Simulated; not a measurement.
# NbF6 at 3 levels of theory: results, times and hardware

NbF6 has 7 atoms, and is taken here as neutral and with spin multiplicity 2. A run at the PBE0-D4/def2-TZVPD level (280 basis functions) needed 44 s, on 4 threads of an Arm Neoverse V1.

Neighbour distances: Nb–F 1.90 Å. Single points, computed with an electronic-structure code. Settings: def2-TZVPD (280 functions); unrestricted; no search from other starts; core potential. Hardware for each run: 4 threads of an Arm Neoverse V1.
- PBE-D4 (started from an earlier run): 9.0 s; energy −656.01550 hartree
- LC-ωPBE (started from an earlier run): 33 s; energy −656.15561 hartree
- PBE0-D4: 44 s; energy −655.90751 hartree

No ratio to PBE-D4 is drawn for LC-ωPBE or PBE0-D4, because of different settings or a start from an earlier run.

The PBE0-D4 run was launched with `dft run in.yaml --threads 4 --pin off --events-out ev --progress --plain --max-ram 4787MiB`.

Each time is the wall time of a single run on a shared host, where other jobs can slow it. The program was a development build of December 2026, and later builds may differ in speed. Results belong to these settings; their convergence is not shown here.
